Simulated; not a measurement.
# Timings for C2H7BFN: HF, ωB97X-V and more

C2H7BFN (SMILES CN(C)BF) has 12 atoms, and is taken here as neutral and with spin multiplicity 3, which need not be its ground state. A run at the ωB97X-V/ANO-RCC-VTZP level (248 basis functions) needed 30 s, on 4 threads of an Intel Xeon 6975P-C (Granite Rapids). Every run below took under a minute.

Neighbour distances include: B–F 1.34 Å, C–N 1.44 Å, B–N 1.39 Å, C–H 1.09 to 1.10 Å. Single points, run with an electronic-structure code. Settings: unrestricted.

| Method | Basis | Energy (hartree) | Dipole (D) | Wall time | Hardware | Notes |
| --- | --- | --- | --- | --- | --- | --- |
| HF | 3-21G (59 functions) | −256.85215 | – | 1.1 s | 1 thread, Arm Neoverse V2 |  |
| B3LYP | 6-31G* (89 functions) | −259.73173 | – | 15 s | 1 thread, Arm Neoverse V2 |  |
| ωB97X-V | ANO-RCC-VTZP (248 functions) | −259.92504 | 6.23 | 30 s | 4 threads, Intel Xeon 6975P-C (Granite Rapids) | also forces |

No ratio to HF/3-21G is drawn for B3LYP/6-31G* or ωB97X-V/ANO-RCC-VTZP, since the runs differ in hardware or settings.

The ωB97X-V/ANO-RCC-VTZP run was launched with `dft run in.yaml --threads 4 --pin off --events-out ev --progress --plain --max-ram 10444MiB`.

Times are wall-clock times, each measured once on a shared host, where other jobs can slow it. The times of the program are those of a development build of December 2026. Unless noted, its times include a search for a lower state from other starts. The results hold for the settings shown, and need not be converged.
